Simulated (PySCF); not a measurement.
Timings for HoH2O2: revPBE and M06-L

HoH2O2 has 5 atoms, and is taken here with a charge of +1 and with spin multiplicity 1. A run at the M06-L level (71 basis functions) needed 3.0 s in PySCF, on 2 threads of an Arm Neoverse V2, building on an earlier run. Every run below took under ten seconds.

Neighbour distances: Ho–O 1.94 Å, O–H 0.96 Å. Single points with forces, computed with PySCF 2.14.0. Settings: Ho lcecp-1-SVP with ECP56, O def2-SVP, H def2-SVP (71 functions); density fitting; 10 f electrons in the core, outside the multiplicity; started from an earlier run. Hardware for each run: 2 threads of an Arm Neoverse V2.

Method  Energy (hartree)  HOMO–LUMO gap (eV)  Wall time
revPBE  −189.07276        4.20                2.3 s
M06-L   −189.07363        5.36                3.0 s

No ratio is drawn from the two times, because of a start from an earlier run.

The M06-L run was launched with:
    OMP_NUM_THREADS=2 python run.py

Times are wall-clock times, each measured once on a shared host, where other jobs can slow it. Results belong to these settings; their convergence is not shown here.
